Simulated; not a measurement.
# How long does r²SCAN take for CH5AlNO?

CH5AlNO (SMILES [CH2][O][AlH][NH2]) has 9 atoms, and is taken here as neutral and with spin multiplicity 2. A run at the r²SCAN-D4/def2-SVP level (85 basis functions) finished in 1.6 s, on 2 threads of an Arm Neoverse V2. Every run below took under ten seconds.

Neighbour distances include: Al–O 1.66 Å, Al–N 1.78 Å, C–O 1.34 Å, Al–H 1.51 Å. Single points, run with an electronic-structure code. Settings: unrestricted. Each run used 2 threads of an Arm Neoverse V2.
- r²SCAN-D4 (def2-SVP, 85 functions; no search from other starts): 1.6 s; energy −413.20441 hartree
- HF (STO-3G, 29 functions): 0.10 s; energy −406.91132 hartree

No cost ratio is given, since the runs differ in settings.

The r²SCAN-D4/def2-SVP run was launched with `dft run input.yaml --threads 2 --pin off --max-ram 4350MiB --events-out events.jsonl --progress --plain --runs-dir runs`.

Each time is the wall time of a single run on a shared host, where other jobs can slow it. The times of the program are those of a development build of December 2026. Unless noted, its times include a search for a lower state from other starts. Results belong to these settings; their convergence is not shown here.
